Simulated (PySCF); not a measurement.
# Timings for C10H20: ωB97X-D and PBE0

C10H20 (SMILES CC(C)CCC1CCCC1) has 30 atoms, and is taken here as neutral and with spin multiplicity 1. An NMR calculation at the PBE0/pcSseg-1 level (270 basis functions) finished in 2.4 min in PySCF, on 1 thread of an Arm Neoverse N1. Every run below took under five minutes.

Neighbour distances: C–C 1.52 to 1.55 Å, C–H 1.10 to 1.11 Å. NMR calculations, run with PySCF 2.14.0 (with in-house routines). Settings: pcSseg-1 (270 functions); density fitting. Each one ran with 1 thread of an Arm Neoverse N1.
- PBE0 (also field gradients and fields on a grid): 2.4 min; mean C shielding 151.8 ppm, mean H shielding 30.09 ppm, HOMO–LUMO gap 9.85 eV
- ωB97X-D: 2.6 min; mean C shielding 152.3 ppm, mean H shielding 30.23 ppm, HOMO–LUMO gap 13.52 eV

No cost ratio is given, since the runs differ in settings.

Each time is the wall time of a single run on a shared host, where other jobs can slow it. The results hold for the settings shown, and need not be converged.
